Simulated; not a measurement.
# Sr8Rh5 at 2 levels of theory: results, times and hardware

The system is a crystal of composition Sr8Rh5. A relaxation of cell and atoms at the r²SCAN level (13 atoms, 6×6×6 k mesh) needed 4.5 min, on 1 thread of an Intel Xeon 6975P-C (Granite Rapids). Every run below took under five minutes.

Starting cell: 13 atoms, space group Pm-3m, edges of 7.259 Å, angles of 90°, 29.42 Å³ per atom. Relaxations of cell and atoms, computed with an electronic-structure code. Settings: a 6×6×6 k mesh; no spin polarisation. Each one ran with 1 thread of an Intel Xeon 6975P-C (Granite Rapids).
- PBE (plane waves to 420 eV with PAW; also fields on a grid): 2.4 min; relaxed volume 30.10 Å³/atom, no gap
- r²SCAN (plane waves to 500 eV with PAW): 4.5 min; relaxed volume 29.36 Å³/atom, no gap

No cost ratio is given, since the runs differ in settings.

The r²SCAN run was launched with `dft run input.yaml --threads 1 --pin off --max-ram 2560MiB --backend cpu --events-out ev --progress --plain --runs-dir out`.

Times are wall-clock times, each measured once on a shared host, where other jobs can slow it. The times of the program are those of a development build of December 2026. The results hold for the settings shown, and need not be converged.
